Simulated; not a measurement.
TlBr: results and run times by method

The system is a crystal of composition TlBr. A run at the G₀W₀@PBE level (2 atoms, 4×4×4 k mesh) finished in 50 s, on one NVIDIA H100 GPU and 2 threads of an AMD EPYC 7R13 (Zen 3).

Cell: 2 atoms, space group F-43m, edges of 5.252 Å, angles of 60°, 51.22 Å³ per atom. Single points, computed with an electronic-structure code. Settings: no spin polarisation.

Method       Basis        k mesh  Gap (eV)  Pressure (GPa)  Wall time  Hardware                                            Notes
PBE          PAW, 420 eV  4×4×4   2.90      0.4             1.3 s      4 threads, Arm Neoverse N1                          also forces, stress and fields on a grid
r²SCAN       PAW, 500 eV  6×6×6   3.26      0.0             2.6 s      4 threads, Arm Neoverse V1                          also forces, stress, bands on a path and fields on a grid
HF           PAW, 420 eV  4×4×4   8.62      2.5             50 s       2 threads, Arm Neoverse V1                          also forces, stress, bands on a path and fields on a grid
HSE06        PAW, 420 eV  4×4×4   3.67      0.3             19 s       4 threads, Arm Neoverse N1                          also forces, stress and fields on a grid
PBE0         PAW, 420 eV  4×4×4   4.37      0.3             41 s       2 threads, Arm Neoverse V1                          also forces, stress, bands on a path and fields on a grid
G₀W₀@LDA     PAW, 420 eV  4×4×4   4.44      –               2.8 min    2 threads, Arm Neoverse V1                          385 empty bands; screening to 140 eV; contour deformation
G₀W₀@PBE     PAW, 420 eV  4×4×4   4.64      –               50 s       1 × NVIDIA H100 + 2 threads, AMD EPYC 7R13 (Zen 3)  1089 empty bands; screening to 260 eV; contour deformation
G₀W₀@r²SCAN  PAW, 500 eV  4×4×4   4.80      –               13 s       1 × NVIDIA H100 + 2 threads, AMD EPYC 7R13 (Zen 3)  561 empty bands; screening to 180 eV; contour deformation

On like hardware and at like settings, HSE06 took about 14 times as long as PBE. No ratio to PBE is drawn for the other higher levels, since the runs differ in hardware and settings. From PBE to HSE06 the gap goes from 2.90 to 3.67 eV. The 4.44 eV of G₀W₀@LDA is a quasiparticle gap; its starting point has 2.70 eV.

The starting cell is the same as above. Relaxation of cell and atoms, run with an electronic-structure code. Further output: fields on a grid. Settings: plane waves to 420 eV with PAW; a 4×4×4 k mesh; no spin polarisation. HSE06 took 58 s on 2 threads of an Arm Neoverse V1. Result: relaxed volume 52.60 Å³/atom, gap 3.73 eV.

Starting cell: 2 atoms, space group F-43m, edges of 5.305 Å, angles of 60°, 52.78 Å³ per atom. Relaxations of cell and atoms, run with an electronic-structure code. Settings: a 6×6×6 k mesh; no spin polarisation. Each run used 2 threads of an Arm Neoverse V1.

Method  Basis        Relaxed volume (Å³/atom)  Gap (eV)  Wall time  Notes
PBEsol  PAW, 420 eV  48.86                     2.80      5.5 s
r²SCAN  PAW, 500 eV  51.22                     3.26      13 s       also fields on a grid

No ratio is drawn from the two times, since the runs differ in settings.

The r²SCAN (relaxation) run was launched with:
    dft run input.yaml --threads 2 --pin off --max-ram 2211MiB --backend cpu --events-out ev --progress --plain --runs-dir out

Times are wall-clock times, each measured once on a host shared with other jobs, which makes it rough. Other jobs may have used the GPU too. The program was a development build of December 2026, and later builds may differ in speed. Gaps are read on the k mesh, which can miss the band edges. Results belong to these settings; their convergence is not shown here.
